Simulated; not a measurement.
# CHSSi: results and run times by method

CHSSi has 4 atoms, and is taken here as neutral and with spin multiplicity 2. A run at the CCSD(T)/def2-TZVPP level (129 basis functions) took 18 s, on 2 threads of an Intel Xeon Platinum 8259CL (Cascade Lake).

Neighbour distances: C–S 1.63 Å, Si–C 1.68 Å, S–H 1.36 Å. Single points, run with an electronic-structure code. Settings: def2-TZVPP (129 functions); unrestricted. Hardware for each run: 2 threads of an Intel Xeon Platinum 8259CL (Cascade Lake).

| Method | Energy (hartree) | Correlation energy (hartree) | Wall time | Notes |
| --- | --- | --- | --- | --- |
| PBE-D4 | −725.95510 | – | 3.6 s |  |
| r²SCAN-D4 | −726.23771 | – | 8.0 s |  |
| B3LYP-D4 | −726.35807 | – | 3.0 s |  |
| PBE0-D4 | −726.00622 | – | 3.2 s |  |
| ωB97M-V | −726.25852 | – | 8.5 s |  |
| CCSD(T) | −725.30249 | −0.46611 | 18 s | 11 frozen orbitals |

No ratio to PBE-D4 is drawn for the higher levels, because of different settings or searches for a lower state.

The CCSD(T) run was launched with `dft run in.yaml --threads 2 --pin off --events-out ev --progress --plain --max-ram 4352MiB`.

Each time is the wall time of a single run on a shared host, where other jobs can slow it. The times of the program are those of a development build of December 2026. Unless noted, its times include a search for a lower state from other starts. The results hold for the settings shown, and need not be converged.
